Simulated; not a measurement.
# In12Se13 at 3 levels of theory: results, times and hardware

The system is a supercell of composition In12Se13 with a charge of −1 per cell. A run at the HSE06 level (25 atoms, 1×1×1 shifted k mesh) finished in 55 s, on one NVIDIA H100 GPU and 2 threads of an AMD EPYC 7R13 (Zen 3), building on an earlier run. Every run below took under a minute.

Cell: 25 atoms, edges of 7.947, 11.921 and 8.447 Å, angles of 76.4°, 76.4° and 60°, 26.68 Å³ per atom. Single points with forces, computed with an electronic-structure code. Settings: a 1×1×1 shifted k mesh; spin-polarised; total moment held. Each one ran with one NVIDIA H100 GPU and 2 threads of an AMD EPYC 7R13 (Zen 3).
- PBEsol (plane waves to 550 eV with PAW (an earlier set)): 3.3 s; gap 0.19 eV, largest force 0.012 eV/Å, net moment 1.00 μB
- r²SCAN (plane waves to 500 eV with PAW (an earlier set)): 6.7 s; gap 0.42 eV, largest force 0.387 eV/Å, net moment 1.00 μB
- HSE06 (plane waves to 420 eV with PAW (an earlier set); started from an earlier run; also populations, field gradients and analysis of states): 55 s; largest force 0.489 eV/Å

No ratio to PBEsol is drawn for r²SCAN or HSE06, since the runs differ in settings. At one k point in this cell, the results of HSE06 may be off.

Each time is the wall time of a single run on a shared host, where other jobs can slow it. Other jobs may have used the GPU too. The times of the program are those of a development build of December 2026. With spin, its times can include a search for a lower state. Gaps lie between the cell's highest filled and lowest empty level on the k mesh. The 1×1×1 mesh is coarse, and a denser one would cost more. The results hold for the settings shown, and need not be converged.
